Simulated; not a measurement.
# The cost of calculations on Mg3ZnS4

The system is a crystal of composition Mg3ZnS4. A run at the r²SCAN level (8 atoms, 6×6×6 k mesh) finished in 22 s, on 2 threads of an Arm Neoverse V2. Every run below took under five minutes.

Cell: 8 atoms, space group I-42m, edges of 6.848 Å, angles of 131.8°, 131.8° and 70.6°, 21.88 Å³ per atom. Single points with forces and stress, run with an electronic-structure code. Settings: a 6×6×6 k mesh; no spin polarisation. Hardware for each run: 2 threads of an Arm Neoverse V2.
- PBE (plane waves to 420 eV with PAW; also bands on a path): 11 s; gap 3.09 eV, pressure 1.3 GPa, largest force 0.049 eV/Å
- r²SCAN (plane waves to 500 eV with PAW): 22 s; gap 3.72 eV, pressure 0.0 GPa, largest force 0.001 eV/Å

No cost ratio is given, since the runs differ in settings.

Starting cell: 8 atoms, space group I-42m, edges of 6.827 Å, angles of 131.7°, 131.7° and 70.7°, 21.70 Å³ per atom. Relaxation of cell and atoms, computed with an electronic-structure code. Settings: plane waves to 500 eV with PAW; a 6×6×6 k mesh; no spin polarisation. r²SCAN+rVV10 took 65 s on 4 threads of an Arm Neoverse V1. Result: relaxed volume 21.70 Å³/atom, gap 3.70 eV.

The r²SCAN run was launched with `dft run input.yaml --threads 2 --pin off --max-ram 3686MiB --backend cpu --events-out ev --progress --plain --runs-dir out`.

Times are wall-clock times, each measured once on a shared host, where other jobs can slow it. The times of the program are those of a development build of December 2026. Gaps are read on the k mesh, which can miss the band edges. Results belong to these settings; their convergence is not shown here.
